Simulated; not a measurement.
# The cost of calculations on C3H9OPSi

C3H9OPSi (SMILES C=CO[SiH](C)P) has 15 atoms, and is taken here as neutral and with spin multiplicity 1. A run at the CCSD(T)/def2-SVP level (137 basis functions) finished in 13 s, on 4 threads of an Arm Neoverse V2. Every run below took under a minute.

Neighbour distances include: Si–P 2.27 Å, Si–O 1.68 Å, Si–C 1.86 Å, C–O 1.35 Å. Single points, computed with an electronic-structure code. Each run used 4 threads of an Arm Neoverse V2.
- MP2 (def2-TZVPP, 334 functions; 14 frozen orbitals): 6.0 s; energy −824.52382 hartree, correlation energy −1.01405 hartree
- CCSD(T) (def2-SVP, 137 functions; 14 frozen orbitals): 13 s; energy −823.97284 hartree, correlation energy −0.91330 hartree

No cost ratio is given, since the runs differ in settings.

Another geometry was used too. Neighbour distances include: Si–P 2.25 Å, Si–O 1.63 Å, Si–C 1.90 Å, C–O 1.35 Å. Single point, computed with an electronic-structure code. Settings: def2-SVP (137 functions); no search from other starts. r²SCAN-D4 took 1.4 s on 4 threads of an Arm Neoverse V2. Result: energy −825.31480 hartree.

The CCSD(T)/def2-SVP run was launched with `dft run input.yaml --threads 4 --pin off --max-ram 7830MiB --events-out events.jsonl --progress --plain --runs-dir runs`.

Times are wall-clock times, each measured once on a shared host, where other jobs can slow it. The program was a development build of December 2026, and later builds may differ in speed. Unless noted, its times include a search for a lower state from other starts. The results hold for the settings shown, and need not be converged.
